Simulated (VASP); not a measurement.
# Mo8S15O at 2 levels of theory: results, times and hardware

The system is a supercell of composition Mo8S15O. A run at the r²SCAN level (24 atoms, 4×4×2 k mesh) finished in 5.2 min in VASP, on one NVIDIA H100 GPU and 1 MPI rank on an AMD EPYC 7R13 (Zen 3). Every run below took under ten minutes.

Cell: 24 atoms, edges of 6.338, 6.338 and 12.324 Å, angles of 90°, 90° and 120°, 17.86 Å³ per atom. Single points with forces and stress, computed with VASP 6.6.1. Settings: plane waves to 520 eV with PAW (Mo_sv, O, S); a 4×4×2 k mesh; no spin polarisation. Each one ran with one NVIDIA H100 GPU and 1 MPI rank on an AMD EPYC 7R13 (Zen 3).
- PBE: 3.1 min; gap 0.88 eV, pressure 0.6 GPa, largest force 0.049 eV/Å
- r²SCAN (also field gradients): 5.2 min; gap 0.95 eV, pressure −0.6 GPa, largest force 0.194 eV/Å

No ratio is drawn from the two times, since the runs differ in settings. The gap is 0.07 eV wider with r²SCAN than with PBE. The time of r²SCAN includes a first step with PBE, which took 74 s.

Each step of the r²SCAN run was launched with `mpirun -np 1 vasp_std > vasp.out`.

Each time is the wall time of a single run on a host shared with other jobs, which makes it rough. Other jobs may have used the GPU too. Gaps lie between the cell's highest filled and lowest empty level on the k mesh. The results hold for the settings shown, and need not be converged.
